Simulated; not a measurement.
# SnSiBrCl2: results and run times by method

SnSiBrCl2 has 5 atoms, and is taken here with a charge of +1 and with spin multiplicity 1. A run at the r²SCAN-D4/def2-SVP level (112 basis functions) finished in 1.9 s, on 2 threads of an Intel Xeon Platinum 8259CL (Cascade Lake). Every run below took under ten seconds.

Neighbour distances: Sn–Br 2.56 Å, Si–Cl 2.01 Å. No bond of normal length joins SnBr and SiCl2, which come within 3.38 Å. Single points, computed with an electronic-structure code. Hardware for each run: 2 threads of an Intel Xeon Platinum 8259CL (Cascade Lake).
- r²SCAN-D4 (def2-SVP, 112 functions; no search from other starts; core potential): 1.9 s; energy −3997.47886 hartree, HOMO–LUMO gap 1.41 eV
- HF (STO-3G, 72 functions): 1.6 s; energy −9702.63783 hartree

No ratio is drawn from the two times, since the runs differ in settings.

The r²SCAN-D4/def2-SVP run was launched with `dft run input.yaml --threads 2 --pin off --max-ram 4350MiB --events-out events.jsonl --progress --plain --runs-dir runs`.

Each time is the wall time of a single run on a shared host, where other jobs can slow it. The program was a development build of December 2026, and later builds may differ in speed. Unless noted, its times include a search for a lower state from other starts. Results belong to these settings; their convergence is not shown here.
